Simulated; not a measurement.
# The cost of calculations on PdSi53

The system is a supercell of composition PdSi53 with a charge of +2 per cell. A run at the HSE06 level (54 atoms, 1×1×1 shifted k mesh) took 7.9 s, on one NVIDIA H100 GPU and 4 threads of an AMD EPYC 7R13 (Zen 3), building on an earlier run.

Cell: 54 atoms, edges of 11.603 Å, angles of 60°, 20.46 Å³ per atom. Single points with forces, run with an electronic-structure code. Settings: no spin polarisation. Each one ran with one NVIDIA H100 GPU and 4 threads of an AMD EPYC 7R13 (Zen 3).

| Method | Basis | k mesh | Gap (eV) | Largest force (eV/Å) | Wall time | Notes |
| --- | --- | --- | --- | --- | --- | --- |
| PBE | PAW (an earlier set), 420 eV | 2×2×2 shifted | 0.10 | 0.008 | 4.1 s | started from an earlier run; also populations and analysis of states |
| r²SCAN | PAW (an earlier set), 500 eV | 2×2×2 shifted | 0.16 | 0.020 | 4.7 s |  |
| HSE06 | PAW (an earlier set), 420 eV | 1×1×1 shifted | – | 0.341 | 7.9 s | started from an earlier run; also populations and analysis of states |

No ratio to PBE is drawn for r²SCAN or HSE06, since the runs differ in settings. At one k point in this cell, the results of HSE06 may be off.

Each time is the wall time of a single run on a host shared with other jobs, which makes it rough. Other jobs may have used the GPU too. The program was a development build of December 2026, and later builds may differ in speed. Gaps lie between the cell's highest filled and lowest empty level on the k mesh. The results hold for the settings shown, and need not be converged.
